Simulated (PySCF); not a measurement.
C7H11As at 2 levels of theory: results, times and hardware

C7H11As has 19 atoms, and is taken here as neutral and with spin multiplicity 1. An NMR calculation at the PBE0/pcSseg-1 level (215 basis functions) finished in 40 s in PySCF, on 1 thread of an Arm Neoverse V1. Every run below took under a minute.

Neighbour distances: C–As 1.78 to 1.97 Å, C–C 1.34 to 1.49 Å, C–H 1.07 to 1.09 Å. No bond of normal length joins C2H5As and C5H6, which come within 2.81 Å. NMR calculations, run with PySCF 2.14.0 (with in-house routines). Settings: pcSseg-1 (215 functions); density fitting; continuum solvent, cyclohexane. Each one ran with 1 thread of an Arm Neoverse V1.

Method     Mean C shielding (ppm)  Mean H shielding (ppm)  HOMO–LUMO gap (eV)  Wall time
CAM-B3LYP  64.4                    26.99                   7.51                55 s
PBE0       69.3                    26.90                   5.18                40 s

Times are wall-clock times, each measured once on a host shared with other jobs, which makes it rough. Results belong to these settings; their convergence is not shown here.
